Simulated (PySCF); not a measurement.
# Timings for C2H7BO2P: ωB97X-D and PBE0

C2H7BO2P (SMILES P[BH-]1OCCO1) has 13 atoms, and is taken here with a charge of −1 and with spin multiplicity 1. A TDDFT calculation at the PBE0/def2-SVPD level (186 basis functions) needed 18 s in PySCF, on 1 thread of an Intel Xeon Platinum 8488C (Sapphire Rapids).

Neighbour distances include: B–P 2.07 Å, C–O 1.39 Å, B–O 1.47 to 1.49 Å, C–C 1.54 Å. TDDFT calculations with polarisability, run with PySCF 2.14.0 (with in-house routines). Settings: def2-SVPD (186 functions); density fitting. Each run used 1 thread of an Intel Xeon Platinum 8488C (Sapphire Rapids).

| Method | Lowest singlet excitation (eV) | HOMO–LUMO gap (eV) | Wall time | Notes |
| --- | --- | --- | --- | --- |
| PBE0 | 4.20 | 5.12 | 18 s | 6 singlets and 2 triplets |
| ωB97X-D | 4.73 | 8.35 | 22 s | 3 singlets and 2 triplets; Tamm–Dancoff; also fields on a grid |

No ratio is drawn from the two times, since the runs differ in settings.

Each time is the wall time of a single run on a shared host, where other jobs can slow it. Results belong to these settings; their convergence is not shown here.
